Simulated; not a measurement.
# How long does CCSD(T) take for SiNH7SO?

SiNH7SO has 11 atoms, and is taken here as neutral and with spin multiplicity 1. A run at the CCSD(T)/def2-TZVPP level (244 basis functions) needed 98 s, on 4 threads of an Arm Neoverse V1.

Neighbour distances include: Si–S 2.17 Å, Si–N 1.70 Å, S–H 1.34 Å, Si–H 1.48 Å. No bond of normal length joins SiNH5S and H2O, which come within 2.16 Å. The geometry need not be a minimum. Single points, computed with an electronic-structure code. Each one ran with 4 threads of an Arm Neoverse V1.

| Method | Basis | Energy (hartree) | Correlation energy (hartree) | HOMO–LUMO gap (eV) | Wall time | Notes |
| --- | --- | --- | --- | --- | --- | --- |
| LDA | def2-TZVPP (244 functions) | −818.45146 | – | – | 1.1 s |  |
| PBE-D4 | def2-TZVPP (244 functions) | −821.55137 | – | – | 1.8 s |  |
| B97M-V | def2-TZVPP (244 functions) | −821.81169 | – | – | 7.0 s |  |
| r²SCAN-D4 | def2-TZVPP (244 functions) | −821.89982 | – | – | 3.5 s |  |
| HF | STO-3G (35 functions) | −810.41941 | – | – | 0.10 s |  |
| B3LYP-D4 | def2-TZVPP (244 functions) | −822.08128 | – | – | 2.3 s |  |
| PBE0-D4 | def2-TZVPP (244 functions) | −821.61902 | – | 7.71 | 2.5 s |  |
| ωB97M-V | def2-TZVPP (244 functions) | −821.92041 | – | – | 7.5 s |  |
| PBE-QIDH | def2-TZVPP (244 functions) | −821.42856 | – | – | 4.5 s | 12 frozen orbitals |
| MP2 | def2-QZVPP (464 functions) | −820.88212 | −0.85274 | – | 17 s | 12 frozen orbitals |
| RPA@PBE | def2-TZVPP (244 functions) | −821.26153 | −1.31067 | – | 4.7 s | 12 frozen orbitals |
| CCSD(T) | def2-TZVPP (244 functions) | −820.86918 | −0.86701 | – | 98 s | 12 frozen orbitals |

On like hardware and at like settings, PBE-QIDH/def2-TZVPP took about 2.5 times as long as PBE-D4/def2-TZVPP, RPA@PBE/def2-TZVPP about 2.7 times and CCSD(T)/def2-TZVPP about 56 times. No ratio to PBE-D4/def2-TZVPP is drawn for MP2/def2-QZVPP, since the runs differ in settings.

The CCSD(T)/def2-TZVPP run was launched with `dft run in.yaml --threads 4 --pin off --events-out ev --progress --plain --max-ram 9574MiB`.

Times are wall-clock times, each measured once on a host shared with other jobs, which makes it rough. The program was a development build of December 2026, and later builds may differ in speed. Unless noted, its times include a search for a lower state from other starts. Results belong to these settings; their convergence is not shown here.
